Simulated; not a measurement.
# How long does r²SCAN take for Ti3PbO7?

The system is a periodic cell of composition Ti3PbO7. A relaxation of the atoms at the r²SCAN level (22 atoms, 4×8×4 k mesh) finished in 4.4 min, on 4 threads of a virtual AMD Turin (Zen 5). Every run below took under five minutes.

Starting cell: 22 atoms, space group P2_1/m, edges of 6.610, 3.815 and 10.761 Å, angles of 90°, 98.1° and 90°, 12.21 Å³ per atom. Relaxations of the atoms, computed with an electronic-structure code. Settings: no spin polarisation.

| Method | Basis | k mesh | Gap (eV) | Wall time | Hardware | Notes |
| --- | --- | --- | --- | --- | --- | --- |
| PBE | PAW, 420 eV | 4×6×2 | 2.05 | 2.1 min | 1 thread, Intel Xeon 6975P-C (Granite Rapids) | also populations and field gradients |
| PBEsol | PAW, 420 eV | 4×8×4 | 2.04 | 76 s | 4 threads, Intel Xeon 6975P-C (Granite Rapids) |  |
| r²SCAN | PAW, 500 eV | 4×8×4 | 2.39 | 4.4 min | 4 threads, virtual AMD Turin (Zen 5) |  |

No ratio to PBE is drawn for r²SCAN, since the runs differ in hardware and settings.

The r²SCAN run was launched with `dft run input.yaml --threads 4 --pin off --max-ram 10240MiB --backend cpu --events-out ev --progress --plain --runs-dir out`.

Times are wall-clock times, each measured once on a shared host, where other jobs can slow it. The program was a development build of December 2026, and later builds may differ in speed. Gaps are read on the k mesh, which can miss the band edges. Results belong to these settings; their convergence is not shown here.
